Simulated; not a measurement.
# How long does r²SCAN take for SnGeO3?

The system is a crystal of composition SnGeO3. A run at the r²SCAN level (5 atoms, 12×8×8 k mesh) finished in 60 s, on 1 thread of an Arm Neoverse V2. Every run below took under five minutes.

Cell: 5 atoms, space group Amm2, edges of 3.265, 4.710 and 4.710 Å, angles of 82.9°, 90° and 90°, 14.37 Å³ per atom. Single points with forces and stress, computed with an electronic-structure code. Settings: a 12×8×8 k mesh; no spin polarisation. Each run used 1 thread of an Arm Neoverse V2.
- PBE (plane waves to 420 eV with PAW; also bands on a path, DOS, Bader charges, populations and fields on a grid): 3.0 min; gap 0.48 eV, pressure 0.0 GPa, largest force 0.003 eV/Å
- r²SCAN (plane waves to 500 eV with PAW): 60 s; gap 0.80 eV, pressure −5.9 GPa, largest force 0.425 eV/Å

No ratio is drawn from the two times, since the runs differ in settings.

The r²SCAN run was launched with `dft run input.yaml --threads 1 --pin off --max-ram 2560MiB --backend cpu --events-out ev --progress --plain --runs-dir out`.

Times are wall-clock times, each measured once on a host shared with other jobs, which makes it rough. The program was a development build of December 2026, and later builds may differ in speed. Gaps are read on the k mesh, which can miss the band edges. Results belong to these settings; their convergence is not shown here.
